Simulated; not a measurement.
# How long does HSE06 take for Mg13Cd3O16?

The system is a periodic cell of composition Mg13Cd3O16. A run at the HSE06+SOC level (128 atoms, 1×1×1 k mesh) needed 6.7 min, on one NVIDIA GB200 GPU and 8 threads of an Arm Neoverse V2. Every run below took under ten minutes.

Cell: 128 atoms, space group C2, edges of 12.229 Å, angles of 60°, 10.10 Å³ per atom. Single point with forces, populations and analysis of states, computed with an electronic-structure code. Settings: plane waves to 420 eV with PAW; a 1×1×1 k mesh; noncollinear spin. HSE06+SOC took 6.7 min on one NVIDIA GB200 GPU and 8 threads of an Arm Neoverse V2. Result: gap 3.97 eV, largest force 0.144 eV/Å.

Starting cell: 128 atoms, space group P1, edges of 12.176 Å, angles of 60°, 9.97 Å³ per atom. Relaxation of the atoms and part of the cell, computed with an electronic-structure code. Further output: populations. Settings: plane waves to 420 eV with PAW; a 1×1×1 shifted k mesh; no spin polarisation. PBEsol took 8.0 s on one NVIDIA GB200 GPU and 8 threads of an Arm Neoverse V2. Result: relaxed volume 10.10 Å³/atom, gap 2.87 eV.

The HSE06+SOC run was launched with `dft run in.yaml --threads 8 --pin off --max-ram 118750MiB --runs-dir r --events-out ev --progress --plain --backend cuda --devices 0, --max-vram 170GiB`.

Each time is the wall time of a single run on a shared host, where other jobs can slow it. Other jobs may have used the GPU too. The program was a development build of December 2026, and later builds may differ in speed. With spin, its times can include a search for a lower state. Gaps are read on the k mesh, which can miss the band edges. The results hold for the settings shown, and need not be converged.
